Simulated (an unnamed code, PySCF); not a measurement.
# Timings for SnH3OBr: PBE, CCSD and more

SnH3OBr (SMILES [OH][SnH2][Br]) has 6 atoms, and is taken here as neutral and with spin multiplicity 1. A run at the CCSD/def2-SVPD level (120 basis functions) needed 80 s in the unnamed code, on 1 thread of an Arm Neoverse V1.

Neighbour distances: Sn–Br 2.48 Å, Sn–O 1.95 Å, Sn–H 1.69 to 1.70 Å, O–H 0.96 Å. Single points, computed with the unnamed code. Settings: def2-SVPD (120 functions); core potential. Hardware for each run: 1 thread of an Arm Neoverse V1.

| Method | Energy (hartree) | Correlation energy (hartree) | HOMO–LUMO gap (eV) | Wall time | Notes |
| --- | --- | --- | --- | --- | --- |
| PBE | −2864.68655 | – | 4.97 | 14 s |  |
| revPBE | −2864.95997 | – | 5.01 | 13 s |  |
| r²SCAN | −2865.19472 | – | 5.59 | 26 s |  |
| HF | −2862.05299 | – | 12.95 | 8.1 s |  |
| B3LYP | −2865.26233 | – | 6.57 | 16 s |  |
| BHLYP | −2865.04010 | – | 9.11 | 17 s |  |
| CAM-B3LYP | −2865.24349 | – | 9.36 | 18 s |  |
| MP2 | −2862.61604 | −0.56305 | – | 11 s | 14 frozen orbitals |
| CCSD | −2862.63568 | −0.58269 | – | 80 s | 14 frozen orbitals |

On like hardware and at like settings, r²SCAN took about 1.9 times as long as PBE, B3LYP about 1.2 times and MP2 about 0.78 times. A ratio under one can come from fewer iterations or a quieter host. No ratio to PBE is drawn for CCSD, since the runs differ in settings. MP2 gives 97 % of the correlation energy of CCSD.

The geometry is the same as above. Single points with forces, run with PySCF 2.14.0. Each run used 1 thread of an Intel Xeon at 2.5 GHz (Skylake/Cascade Lake).

| Method | Basis | Energy (hartree) | Correlation energy (hartree) | HOMO–LUMO gap (eV) | Dipole (D) | Notes |
| --- | --- | --- | --- | --- | --- | --- |
| PBE | def2-TZVP (147 functions) | −2865.09400 | – | 5.05 | 1.62 | core potential |
| r²SCAN | 3-21G (68 functions) | −8636.97208 | – | 5.79 | 2.04 |  |
| PBE0 | def2-SVPD (120 functions) | −2864.78678 | – | 7.14 | 1.79 | core potential |
| MP2 | def2-TZVP (147 functions) | −2863.30121 | −0.83435 | – | – | 14 frozen orbitals; core potential |

No ratio to PBE/def2-TZVP is drawn for r²SCAN/3-21G, PBE0/def2-SVPD or MP2/def2-TZVP, because of different settings or possibly different loads on the hosts. A busy host probably lengthened the runs of r²SCAN/3-21G and MP2/def2-TZVP.

The CCSD/def2-SVPD run was launched with `dft run molecule.yaml --threads 1 --pin off --max-ram 2610MiB --events-out events.jsonl --progress --plain --runs-dir runs`.

Times are wall-clock times, each measured once on a host shared with other jobs, which makes it rough. The times of the unnamed code are those of a development build of December 2026. Unless noted, its times include a search for a lower state from other starts. Results belong to these settings; their convergence is not shown here.
